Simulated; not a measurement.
# What LDA and CCSD(T) cost for C4H8N2

C4H8N2 (SMILES C#CC(C)(N)N) has 14 atoms, and is taken here as neutral and with spin multiplicity 1. A run at the CCSD(T)/def2-TZVPP level (298 basis functions) finished in 8.5 min, on 4 threads of an Intel Xeon Platinum 8488C (Sapphire Rapids). Every run below took under ten minutes.

Neighbour distances: C–N 1.46 Å, C–C 1.20 to 1.53 Å, N–H 1.01 Å, C–H 1.06 to 1.09 Å. Single points, run with an electronic-structure code. Each one ran with 4 threads of an Intel Xeon Platinum 8488C (Sapphire Rapids).

| Method | Basis | Energy (hartree) | Correlation energy (hartree) | HOMO–LUMO gap (eV) | Dipole (D) | Wall time | Notes |
| --- | --- | --- | --- | --- | --- | --- | --- |
| LDA | def2-TZVPP (298 functions) | −264.41551 | – | 5.54 | – | 1.6 s |  |
| BLYP-D4 | def2-TZVPP (298 functions) | −266.68715 | – | 5.61 | – | 2.2 s |  |
| B97M-V | def2-TZVPP (298 functions) | −266.76157 | – | 6.38 | – | 8.0 s |  |
| r²SCAN-D4 | def2-TZVPP (298 functions) | −266.61859 | – | 6.31 | 1.05 | 4.5 s | also forces |
| HSE06-D4 | def2-TZVPP (298 functions) | −266.44740 | – | 7.26 | – | 4.2 s |  |
| PBE0-D4 | def2-TZVPP (298 functions) | −266.46313 | – | 8.03 | – | 3.3 s |  |
| r²SCAN0-D4 | def2-TZVPP (298 functions) | −266.58772 | – | 8.57 | – | 5.5 s |  |
| PBE-QIDH | def2-TZVPP (298 functions) | −266.41731 | – | – | – | 8.0 s | 6 frozen orbitals |
| MP2 | def2-QZVPP (582 functions) | −266.22078 | −1.14813 | – | – | 35 s | 6 frozen orbitals |
| RPA@PBE | def2-TZVPP (298 functions) | −266.72829 | −1.72416 | – | – | 5.5 s | 6 frozen orbitals |
| CCSD(T) | def2-TZVPP (298 functions) | −266.22298 | −1.16244 | – | – | 8.5 min | 6 frozen orbitals |

On like hardware and at like settings, PBE-QIDH/def2-TZVPP took about 4.9 times as long as LDA/def2-TZVPP, RPA@PBE/def2-TZVPP about 3.3 times and CCSD(T)/def2-TZVPP about 310 times. No ratio to LDA/def2-TZVPP is drawn for r²SCAN-D4/def2-TZVPP or MP2/def2-QZVPP, since the runs differ in settings.

The CCSD(T)/def2-TZVPP run was launched with `dft run in.yaml --threads 4 --pin off --events-out ev --progress --plain --max-ram 10444MiB`.

Times are wall-clock times, each measured once on a host shared with other jobs, which makes it rough. The program was a development build of December 2026, and later builds may differ in speed. Unless noted, its times include a search for a lower state from other starts. The results hold for the settings shown, and need not be converged.
